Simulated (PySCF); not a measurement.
# C4H10BF2GaO: results and run times by method

C4H10BF2GaO (SMILES FB(F)C1CC[O+]([GaH3-])C1) has 19 atoms, and is taken here as neutral and with spin multiplicity 1. An NMR calculation at the PBE0/pcSseg-1 level (227 basis functions) finished in 53 s in PySCF, on 1 thread of an Arm Neoverse V2. Every run below took under five minutes.

Neighbour distances include: Ga–O 2.06 Å, B–F 1.35 to 1.36 Å, C–O 1.44 to 1.45 Å, C–C 1.52 to 1.54 Å. NMR calculations, run with PySCF 2.14.0 (with in-house routines). Settings: pcSseg-1 (227 functions); density fitting. Hardware for each run: 1 thread of an Arm Neoverse V2.

| Method | Mean C shielding (ppm) | Mean H shielding (ppm) | HOMO–LUMO gap (eV) | Wall time | Notes |
| --- | --- | --- | --- | --- | --- |
| PBE0 | 133.4 | 27.80 | 7.69 | 53 s | continuum solvent, chloroform; also field gradients |
| ωB97X-D | 133.6 | 27.99 | 11.21 | 67 s |  |

No cost ratio is given, since the runs differ in settings.

Each time is the wall time of a single run on a host shared with other jobs, which makes it rough. The results hold for the settings shown, and need not be converged.
